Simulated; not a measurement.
# The cost of calculations on Sn7CO16

The system is a supercell of composition Sn7CO16 with a charge of +1 per cell. A run at the HSE06 level (24 atoms, 1×1×1 shifted k mesh) took 85 s, on 8 threads of an Arm Neoverse V1, building on an earlier run. Every run below took under five minutes.

Cell: 24 atoms, edges of 6.827, 6.827 and 6.476 Å, angles of 90°, 12.58 Å³ per atom. Single points with forces, computed with an electronic-structure code. Settings: a 1×1×1 shifted k mesh; spin-polarised; total moment held. Hardware for each run: 8 threads of an Arm Neoverse V1.
- PBE (plane waves to 550 eV with PAW (an earlier set)): 6.1 s; gap 0.25 eV, largest force 0.044 eV/Å, net moment 1.00 μB
- r²SCAN (plane waves to 500 eV with PAW (an earlier set)): 9.6 s; gap 0.27 eV, largest force 0.497 eV/Å, net moment 1.00 μB
- HSE06 (plane waves to 420 eV with PAW (an earlier set); started from an earlier run; also populations, field gradients and analysis of states): 85 s; gap 0.79 eV, largest force 1.018 eV/Å, net moment 1.00 μB

No ratio to PBE is drawn for r²SCAN or HSE06, since the runs differ in settings. At one k point in this cell, the results of HSE06 may be off.

The HSE06 run was launched with `dft run input.yaml --threads 8 --pin off --max-ram 19783MiB --backend cpu --events-out ev --progress --plain --runs-dir out`.

Times are wall-clock times, each measured once on a host shared with other jobs, which makes it rough. The times of the program are those of a development build of December 2026. With spin, its times can include a search for a lower state. Gaps lie between the cell's highest filled and lowest empty level on the k mesh. The 1×1×1 mesh is coarse, and a denser one would cost more. The results hold for the settings shown, and need not be converged.
